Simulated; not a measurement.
# InH2 at 15 levels of theory: results, times and hardware

InH2 has 3 atoms, and is taken here with a charge of +1 and with spin multiplicity 3, which need not be its ground state. A run at the full CI/def2-TZVPP level (78 basis functions) took 43 s, on 1 thread of an Intel Xeon at 2.5 GHz. Every run below took under five minutes.

Neighbour distances: In–H 1.97 Å. The geometry need not be a minimum. Single points, run with an electronic-structure code. Settings: core potential.

| Method | Basis | Energy (hartree) | Correlation energy (hartree) | Wall time | Hardware | Notes |
| --- | --- | --- | --- | --- | --- | --- |
| LDA | def2-TZVPP (78 functions) | −190.57724 | – | 2.1 s | 1 thread, Intel Xeon at 2.5 GHz | unrestricted |
| PBE | def2-TZVPP (78 functions) | −190.93056 | – | 4.0 s | 1 thread, Intel Xeon at 2.5 GHz | unrestricted |
| B97M-V | def2-TZVPP (78 functions) | −190.92661 | – | 18 s | 1 thread, Intel Xeon at 2.5 GHz | unrestricted |
| r²SCAN | def2-TZVPP (78 functions) | −191.00448 | – | 6.5 s | 1 thread, Intel Xeon at 2.5 GHz | unrestricted |
| HF | def2-TZVPP (78 functions) | −190.01802 | – | 3.9 s | 1 thread, Intel Xeon at 2.5 GHz | unrestricted |
| B3LYP | def2-TZVPP (78 functions) | −191.00365 | – | 4.2 s | 1 thread, Intel Xeon at 2.5 GHz | unrestricted |
| PBE0 | def2-TZVPP (78 functions) | −190.92950 | – | 4.3 s | 1 thread, Intel Xeon at 2.5 GHz | unrestricted |
| ωB97M-V | def2-TZVPP (78 functions) | −190.85984 | – | 10 s | 1 thread, Intel Xeon at 2.5 GHz | unrestricted |
| B2PLYP | def2-TZVPP (78 functions) | −190.64584 | – | 6.5 s | 1 thread, Intel Xeon at 2.5 GHz | 9 frozen orbitals; unrestricted |
| MP2 | def2-SVPD (48 functions) | −190.04017 | −0.04457 | 0.81 s | 1 thread, Arm Neoverse V2 | 9 frozen orbitals; restricted open-shell; also forces |
| RPA@PBE | def2-TZVPP (78 functions) | −190.11449 | −0.11782 | 4.9 s | 1 thread, Intel Xeon at 2.5 GHz | 9 frozen orbitals; unrestricted |
| SC-NEVPT2(4,4) | def2-TZVPP (78 functions) | −190.05318 | – | 15 s | 1 thread, Intel Xeon at 2.5 GHz | frozen core; restricted open-shell |
| CCSD(T) | def2-TZVPP (78 functions) | −190.06772 | −0.04969 | 9.1 s | 1 thread, Intel Xeon at 2.5 GHz | 9 frozen orbitals; unrestricted |
| CCSDT(Q) | def2-TZVPP (78 functions) | −190.06807 | −0.05004 | 79 s | 1 thread, Intel Xeon at 2.5 GHz | 9 frozen orbitals; unrestricted |
| full CI | def2-TZVPP (78 functions) | −190.06716 | – | 43 s | 1 thread, Intel Xeon at 2.5 GHz | 9 frozen orbitals; restricted open-shell |

No ratio to PBE/def2-TZVPP is drawn for the higher levels, because of different hardware or settings or searches for a lower state. CCSDT(Q)/def2-TZVPP lies 0.35 millihartree below CCSD(T)/def2-TZVPP. A busy host probably lengthened the runs of B97M-V/def2-TZVPP, HF/def2-TZVPP and CCSD(T)/def2-TZVPP.

The full CI/def2-TZVPP run was launched with `dft run in.yaml --threads 1 --pin off --events-out ev --progress --plain --max-ram 2393MiB`.

Times are wall-clock times, each measured once on a shared host, where other jobs can slow it. The program was a development build of December 2026, and later builds may differ in speed. Unless noted, its times include a search for a lower state from other starts. Results belong to these settings; their convergence is not shown here.
